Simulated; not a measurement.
# AlSi2H3Cl2: results and run times by method

AlSi2H3Cl2 (SMILES [SiH3][Si][Al]([Cl])[Cl]) has 8 atoms, and is taken here as neutral and with spin multiplicity 1. A run at the CCSD(T)/def2-SVP level (105 basis functions) finished in 6.0 s, on 2 threads of an Intel Xeon Platinum 8259CL (Cascade Lake). Every run below took under a minute.

Neighbour distances: Al–Cl 2.11 to 2.12 Å, Si–Si 2.39 Å, Al–Si 2.45 Å, Si–H 1.49 to 1.50 Å. Single points, computed with an electronic-structure code. Hardware for each run: 2 threads of an Intel Xeon Platinum 8259CL (Cascade Lake).

| Method | Basis | Energy (hartree) | Correlation energy (hartree) | HOMO–LUMO gap (eV) | Dipole (D) | Wall time | Notes |
| --- | --- | --- | --- | --- | --- | --- | --- |
| PBE0 | def2-TZVPD (248 functions) | −1743.09703 | – | 3.08 | 2.19 | 13 s | also forces |
| MP2 | def2-TZVPP (252 functions) | −1741.34135 | −0.66610 | – | – | 9.6 s | 25 frozen orbitals |
| CCSD(T) | def2-SVP (105 functions) | −1740.64898 | −0.57671 | – | – | 6.0 s | 25 frozen orbitals |

No ratio to PBE0/def2-TZVPD is drawn for MP2/def2-TZVPP or CCSD(T)/def2-SVP, since the runs differ in settings.

Another geometry was used too. Neighbour distances: Al–Cl 2.06 to 2.07 Å, Si–Si 2.34 Å, Al–Si 2.41 Å, Si–H 1.47 Å. Single point, run with an electronic-structure code. Settings: def2-SVP (105 functions); no search from other starts. r²SCAN-D4 took 2.0 s on 2 threads of an Intel Xeon Platinum 8259CL (Cascade Lake). Result: energy −1743.01029 hartree, HOMO–LUMO gap 1.26 eV.

The CCSD(T)/def2-SVP run was launched with `dft run input.yaml --threads 2 --pin off --max-ram 4350MiB --events-out events.jsonl --progress --plain --runs-dir runs`.

Each time is the wall time of a single run on a host shared with other jobs, which makes it rough. The times of the program are those of a development build of December 2026. Unless noted, its times include a search for a lower state from other starts. The results hold for the settings shown, and need not be converged.
